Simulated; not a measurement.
In5P4H16 at 8 levels of theory: results, times and hardware

In5P4H16 has 25 atoms, and is taken here with a charge of −1 and with spin multiplicity 1. A run at the CCSD(T)/def2-SVP level (282 basis functions) finished in 28 s, on one NVIDIA H100 GPU and 2 threads of an AMD EPYC 7R13 (Zen 3), building on an earlier run. Every run below took under a minute.

Neighbour distances: In–P 2.59 to 2.66 Å, In–H 1.75 to 1.76 Å, P–H 1.43 to 1.44 Å. Single points, computed with an electronic-structure code. Settings: no search from other starts. Each run used one NVIDIA H100 GPU and 2 threads of an AMD EPYC 7R13 (Zen 3).

Method     Basis                      Energy (hartree)  Correlation energy (hartree)  HOMO–LUMO gap (eV)  Wall time  Notes
PBE-D4     def2-SVP (282 functions)   −2324.76444       –                             4.34                8.5 s      core potential; started from an earlier run
r²SCAN-D4  def2-TZVP (494 functions)  −2326.17414       –                             4.70                16 s       density fitting; core potential; started from an earlier run; also forces
HF         STO-3G (187 functions)     −29771.62837      –                             14.56               7.0 s
B3LYP-D4   def2-TZVP (494 functions)  −2326.40014       –                             5.51                15 s       density fitting; core potential; started from an earlier run
PBE0-D4    def2-SVP (282 functions)   −2324.91412       –                             6.03                12 s       core potential; started from an earlier run
B2PLYP     def2-TZVP (494 functions)  −2324.28423       –                             –                   12 s       40 frozen orbitals; density fitting; core potential; started from an earlier run
MP2        def2-TZVP (494 functions)  −2320.59671       −2.11277                      –                   11 s       40 frozen orbitals; core potential; started from an earlier run
CCSD(T)    def2-SVP (282 functions)   −2319.18272       −1.19833                      –                   28 s       40 frozen orbitals; core potential; started from an earlier run

No ratio to PBE-D4/def2-SVP is drawn for the higher levels, because of different settings or a start from an earlier run.

The CCSD(T)/def2-SVP run was launched with:
    dft run in.yaml --threads 2 --pin off --events-out ev --progress --plain --max-ram 32768MiB --backend cuda --devices 0, --max-vram 18GiB

Times are wall-clock times, each measured once on a shared host, where other jobs can slow it. Other jobs may have used the GPU too. The program was a development build of December 2026, and later builds may differ in speed. The results hold for the settings shown, and need not be converged.
